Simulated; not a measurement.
# C2H6F2GaN at 11 levels of theory: results, times and hardware

C2H6F2GaN (SMILES C[N](C)[Ga]([F])[F]) has 12 atoms, and is taken here as neutral and with spin multiplicity 1. A run at the CCSD(T)/def2-SVP level (132 basis functions) needed 24 s, on 4 threads of an Arm Neoverse V1. Every run below took under a minute.

Neighbour distances: Ga–F 1.74 Å, Ga–N 1.79 Å, C–N 1.44 Å, C–H 1.09 to 1.10 Å. Single points, run with an electronic-structure code. Hardware for each run: 4 threads of an Arm Neoverse V1.

| Method | Basis | Energy (hartree) | Correlation energy (hartree) | HOMO–LUMO gap (eV) | Dipole (D) | Wall time | Notes |
| --- | --- | --- | --- | --- | --- | --- | --- |
| BLYP-D4 | def2-TZVPP (287 functions) | −2259.36474 | – | 3.57 | – | 3.2 s |  |
| revPBE-D4 | def2-TZVPP (287 functions) | −2259.12327 | – | 3.73 | – | 3.3 s |  |
| B97M-V | def2-TZVPP (287 functions) | −2258.90033 | – | 4.08 | – | 15 s |  |
| r²SCAN-D4 | def2-TZVPP (287 functions) | −2259.18414 | – | 4.21 | 3.26 | 7.5 s | also forces |
| CAM-B3LYP-D4 | def2-TZVPP (287 functions) | −2259.36912 | – | 8.28 | – | 6.0 s |  |
| HSE06-D4 | def2-TZVPP (287 functions) | −2258.73762 | – | 5.16 | – | 5.5 s |  |
| PBE0-D4 | def2-TZVPP (287 functions) | −2258.75415 | – | 5.94 | – | 4.7 s |  |
| B2PLYP | def2-TZVPP (287 functions) | −2258.77050 | – | – | – | 9.0 s | 14 frozen orbitals |
| MP2 | def2-TZVPP (287 functions) | −2257.32984 | −1.28643 | – | – | 6.0 s | 14 frozen orbitals |
| RPA@PBE | def2-TZVPP (287 functions) | −2257.94522 | −1.99369 | – | – | 9.5 s | 14 frozen orbitals |
| CCSD(T) | def2-SVP (132 functions) | −2256.48346 | −1.09278 | – | – | 24 s | 14 frozen orbitals |

On like hardware and at like settings, B2PLYP/def2-TZVPP took about 2.8 times as long as BLYP-D4/def2-TZVPP, MP2/def2-TZVPP about 1.9 times and RPA@PBE/def2-TZVPP about 3.0 times. No ratio to BLYP-D4/def2-TZVPP is drawn for r²SCAN-D4/def2-TZVPP or CCSD(T)/def2-SVP, since the runs differ in settings.

The CCSD(T)/def2-SVP run was launched with `dft run in.yaml --threads 4 --pin off --events-out ev --progress --plain --max-ram 10444MiB`.

Each time is the wall time of a single run on a host shared with other jobs, which makes it rough. The program was a development build of December 2026, and later builds may differ in speed. Unless noted, its times include a search for a lower state from other starts. Results belong to these settings; their convergence is not shown here.
